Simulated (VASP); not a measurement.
# Timings for TiC2H2O2: LDA and r²SCAN

The system is a crystal of composition TiC2H2O2. A run at the r²SCAN level (7 atoms, 10×10×1 k mesh) finished in 40 min in VASP, with 1 MPI rank on an AMD EPYC (Zen 5).

Cell: 7 atoms, space group P3m1, edges of 2.601, 2.601 and 29.280 Å, angles of 90°, 90° and 120°, 24.51 Å³ per atom. Single point with forces and stress, run with VASP 6.6.1. Settings: plane waves to 520 eV with PAW (C, H, O, Ti_sv); a 12×12×1 k mesh; no spin polarisation. LDA took 66 s with 1 MPI rank on an AMD EPYC 9R45 (Zen 5). Result: no gap, largest force 0.159 eV/Å.

Another cell: 7 atoms, space group P3m1, edges of 2.668, 2.668 and 28.052 Å, angles of 90°, 90° and 120°, 24.70 Å³ per atom. Single point with forces, stress, populations and fields on a grid, run with VASP 6.6.1. Settings: plane waves to 660 eV with PAW (C, H, O, Ti_sv); a 10×10×1 k mesh; spin-polarised. r²SCAN took 40 min with 1 MPI rank on an AMD EPYC (Zen 5). Result: gap 0.04 eV, largest force 3.384 eV/Å.

The forces show that the atoms are well away from equilibrium. The time of r²SCAN includes a first step with PBE, which took 14 min.

Each step of the r²SCAN run was launched with `mpirun -np 1 vasp_std > vasp.out`.

Each time is the wall time of a single run on a shared host, where other jobs can slow it. Gaps are read on the k mesh, which can miss the band edges. The results hold for the settings shown, and need not be converged.
